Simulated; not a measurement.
The cost of calculations on CH5MoNOS2

CH5MoNOS2 has 11 atoms, and is taken here as neutral and with spin multiplicity 1. A run at the CCSD(T)/def2-SVP level (134 basis functions) finished in 67 s, on 2 threads of an Arm Neoverse V1.

Neighbour distances include: Mo–S 2.12 to 2.34 Å, Mo–O 1.85 Å, Mo–N 1.71 Å, C–O 1.40 Å. Single points, run with an electronic-structure code. Settings: core potential. Hardware for each run: 2 threads of an Arm Neoverse V1.

Method   Basis                       Energy (hartree)  Correlation energy (hartree)  Wall time  Notes
MP2      def2-TZVPP (303 functions)  −1034.43470       −1.60935                      21 s       13 frozen orbitals
CCSD(T)  def2-SVP (134 functions)    −1033.57872       −1.26351                      67 s       13 frozen orbitals

No ratio is drawn from the two times, since the runs differ in settings.

Another geometry was used too. Neighbour distances include: Mo–S 2.16 to 2.36 Å, Mo–O 1.74 Å, Mo–N 1.73 Å, C–O 1.38 Å. Single point, computed with an electronic-structure code. Settings: def2-SVP (134 functions); no search from other starts; core potential. r²SCAN-D4 took 5.4 s on 2 threads of an Arm Neoverse V1. Result: energy −1035.31588 hartree, HOMO–LUMO gap 2.80 eV.

The CCSD(T)/def2-SVP run was launched with:
    dft run input.yaml --threads 2 --pin off --max-ram 6090MiB --events-out events.jsonl --progress --plain --runs-dir runs

Times are wall-clock times, each measured once on a host shared with other jobs, which makes it rough. The program was a development build of December 2026, and later builds may differ in speed. Unless noted, its times include a search for a lower state from other starts. Results belong to these settings; their convergence is not shown here.
